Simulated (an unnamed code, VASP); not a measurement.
# Cd2SnS4: results and run times by method

The system is a crystal of composition Cd2SnS4. A relaxation of cell and atoms at the r²SCAN+rVV10 level (7 atoms, 4×4×4 k mesh) took 51 min in VASP, with 1 MPI rank on an AMD EPYC (Zen 5).

Starting cell: 7 atoms, space group P-42m, edges of 5.780, 5.780 and 5.304 Å, angles of 90°, 25.32 Å³ per atom. Relaxation of cell and atoms, run with VASP 6.6.1. Settings: plane waves to 550 eV with PAW (Cd, S, Sn_d); a 4×4×4 k mesh; no spin polarisation. r²SCAN+rVV10 took 51 min with 1 MPI rank on an AMD EPYC (Zen 5). Result: relaxed volume 25.64 Å³/atom, gap 1.80 eV.

The time of r²SCAN+rVV10 includes a first relaxation with PBE, which took 12 min.

Starting cell: 7 atoms, space group P-42m, edges of 5.684, 5.684 and 5.923 Å, angles of 90°, 27.34 Å³ per atom. Relaxation of cell and atoms, run with the unnamed code. Further output: fields on a grid. Settings: plane waves to 420 eV with PAW; a 4×4×4 k mesh; no spin polarisation. PBEsol result: relaxed volume 25.32 Å³/atom, gap 1.31 eV.

Each step of the r²SCAN+rVV10 run was launched with `mpirun -np 1 vasp_std > vasp.out`.

Times are wall-clock times, each measured once on a shared host, where other jobs can slow it. Gaps are read on the k mesh, which can miss the band edges. Results belong to these settings; their convergence is not shown here.
